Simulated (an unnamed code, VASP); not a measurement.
# How long does HSE06 take for Cs3Bi?

The system is a crystal of composition Cs3Bi. A run at the HSE06 level (8 atoms, 2×2×1 k mesh) finished in 20 min in VASP, with 1 MPI rank on an Intel Xeon Platinum 8375C (Ice Lake).

Cell: 8 atoms, space group P6_3/mmc, edges of 6.445, 6.445 and 11.406 Å, angles of 90°, 90° and 60°, 51.30 Å³ per atom. Single point with forces and stress, computed with VASP 6.6.1. Settings: plane waves to 400 eV with PAW (Bi_d, Cs_sv); a 2×2×1 k mesh; no spin polarisation. HSE06 took 20 min with 1 MPI rank on an Intel Xeon Platinum 8375C (Ice Lake). Result: gap 0.39 eV, pressure 2.0 GPa, largest force 0.055 eV/Å.

The time of HSE06 includes a first step with PBE, which took 78 s.

Starting cell: 8 atoms, space group P6_3/mmc, edges of 9.052, 9.052 and 6.558 Å, angles of 90°, 90° and 120°, 58.17 Å³ per atom. Relaxation of cell and atoms, computed with the unnamed code. Further output: fields on a grid. Settings: plane waves to 420 eV with PAW; a 6×6×6 k mesh; no spin polarisation; PBE. Result: relaxed volume 58.14 Å³/atom, no gap.

Each step of the HSE06 run was launched with `mpirun -np 1 vasp_std > vasp.out`.

Times are wall-clock times, each measured once on a shared host, where other jobs can slow it. Gaps are read on the k mesh, which can miss the band edges. Results belong to these settings; their convergence is not shown here.
